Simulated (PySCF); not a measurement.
CH9NOSeSi2: results and run times by method

CH9NOSeSi2 (SMILES CO[SiH](N)[Se][SiH3]) has 15 atoms, and is taken here as neutral and with spin multiplicity 1. An NMR calculation at the ωB97X/pcSseg-1 level (185 basis functions) needed 36 s in PySCF, on 1 thread of an Arm Neoverse V2. Every run below took under a minute.

Neighbour distances include: Si–Se 2.28 to 2.30 Å, Si–O 1.62 Å, Si–N 1.71 Å, C–O 1.40 Å. NMR calculations, run with PySCF 2.14.0 (with in-house routines). Settings: density fitting. Each run used 1 thread of an Arm Neoverse V2.

Method     Basis                     Mean C shielding (ppm)  Mean H shielding (ppm)  HOMO–LUMO gap (eV)  Wall time  Notes
BHandHLYP  6-31G* (128 functions)    148.7                   29.12                   8.82                26 s
PBE0       STO-3G (60 functions)     189.3                   31.55                   9.28                6.3 s      continuum solvent, dichloromethane
ωB97X      pcSseg-1 (185 functions)  138.3                   28.22                   11.37               36 s

No ratio to BHandHLYP/6-31G* is drawn for PBE0/STO-3G or ωB97X/pcSseg-1, since the runs differ in settings.

Each time is the wall time of a single run on a host shared with other jobs, which makes it rough. Results belong to these settings; their convergence is not shown here.
